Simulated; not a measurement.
# The cost of calculations on Ta7BO20

The system is a supercell of composition Ta7BO20 with a charge of −2 per cell. A run at the HSE06 level (28 atoms, 1×1×1 shifted k mesh) took 25 s, on 8 threads of an Intel Xeon Platinum 8259CL (Cascade Lake), building on an earlier run. Every run below took under a minute.

Cell: 28 atoms, edges of 12.505, 6.727 and 13.272 Å, angles of 68.6°, 30.1° and 81.3°, 17.42 Å³ per atom. Single points with forces, computed with an electronic-structure code. Settings: a 1×1×1 shifted k mesh; no spin polarisation. Hardware for each run: 8 threads of an Intel Xeon Platinum 8259CL (Cascade Lake).
- PBEsol (plane waves to 550 eV with PAW (an earlier set)): 4.5 s; gap 3.34 eV, largest force 0.021 eV/Å
- r²SCAN (plane waves to 500 eV with PAW (an earlier set)): 6.2 s; gap 3.75 eV, largest force 0.277 eV/Å
- HSE06 (plane waves to 420 eV with PAW (an earlier set); started from an earlier run; also populations and analysis of states): 25 s; gap 4.76 eV, largest force 0.657 eV/Å

No ratio to PBEsol is drawn for r²SCAN or HSE06, since the runs differ in settings.

The HSE06 run was launched with `dft run input.yaml --threads 8 --pin off --max-ram 18841MiB --backend cpu --events-out ev --progress --plain --runs-dir out`.

Times are wall-clock times, each measured once on a shared host, where other jobs can slow it. The program was a development build of December 2026, and later builds may differ in speed. Gaps lie between the cell's highest filled and lowest empty level on the k mesh. The 1×1×1 mesh is coarse, and a denser one would cost more. The results hold for the settings shown, and need not be converged.
